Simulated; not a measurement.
# C6H4N2O2: results and run times by method

C6H4N2O2 (SMILES O=Cc1cncnc1C=O) has 14 atoms, and is taken here as neutral and with spin multiplicity 1. A run at the CCSD(T)/def2-SVP level (160 basis functions) took 3.8 min, on 2 threads of an Intel Xeon at 2.5 GHz (Skylake/Cascade Lake). Every run below took under five minutes.

Neighbour distances: C–O 1.20 to 1.21 Å, C–N 1.33 Å, C–C 1.40 to 1.50 Å, C–H 1.10 to 1.12 Å. Single points, run with an electronic-structure code. Each run used 2 threads of an Intel Xeon at 2.5 GHz (Skylake/Cascade Lake).
- MP2 (def2-TZVPP, 366 functions; 10 frozen orbitals): 83 s; energy −490.07917 hartree, correlation energy −1.75653 hartree
- CCSD(T) (def2-SVP, 160 functions; 10 frozen orbitals): 3.8 min; energy −489.28647 hartree, correlation energy −1.52494 hartree

No ratio is drawn from the two times, since the runs differ in settings.

Another geometry was used too. Neighbour distances: C–O 1.20 Å, C–N 1.32 to 1.33 Å, C–C 1.40 to 1.49 Å, C–H 1.08 to 1.10 Å. Single point, run with an electronic-structure code. Settings: def2-SVP (160 functions); no search from other starts. r²SCAN-D4 took 8.7 s on 2 threads of an Intel Xeon at 2.5 GHz (Skylake/Cascade Lake). Result: energy −490.33412 hartree, HOMO–LUMO gap 2.23 eV.

The CCSD(T)/def2-SVP run was launched with `dft run input.yaml --threads 2 --pin off --max-ram 5220MiB --events-out events.jsonl --progress --plain --runs-dir runs`.

Times are wall-clock times, each measured once on a host shared with other jobs, which makes it rough. The times of the program are those of a development build of December 2026. Unless noted, its times include a search for a lower state from other starts. The results hold for the settings shown, and need not be converged.
